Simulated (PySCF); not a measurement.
# C4H12Si2: results and run times by method

C4H12Si2 (SMILES [SiH3][SiH2]C1CCC1) has 18 atoms, and is taken here as neutral and with spin multiplicity 1. A TDDFT calculation at the PBE0/def2-SVPD level (224 basis functions) took 15 s in PySCF, on 1 thread of an AMD EPYC 9R45 (Zen 5).

Neighbour distances include: Si–Si 2.31 Å, Si–C 1.90 Å, C–C 1.53 to 1.54 Å, Si–H 1.46 to 1.47 Å. TDDFT calculations with polarisability, run with PySCF 2.14.0 (with in-house routines). Settings: def2-SVPD (224 functions); density fitting. Each run used 1 thread of an AMD EPYC 9R45 (Zen 5).
- B97-2 (6 singlets and 2 triplets; also fields on a grid): 19 s; lowest singlet excitation 6.55 eV, HOMO–LUMO gap 7.42 eV
- PBE0 (6 singlets and 2 triplets): 15 s; lowest singlet excitation 6.56 eV, HOMO–LUMO gap 7.63 eV

No cost ratio is given, since the runs differ in settings.

Times are wall-clock times, each measured once on a host shared with other jobs, which makes it rough. Results belong to these settings; their convergence is not shown here.
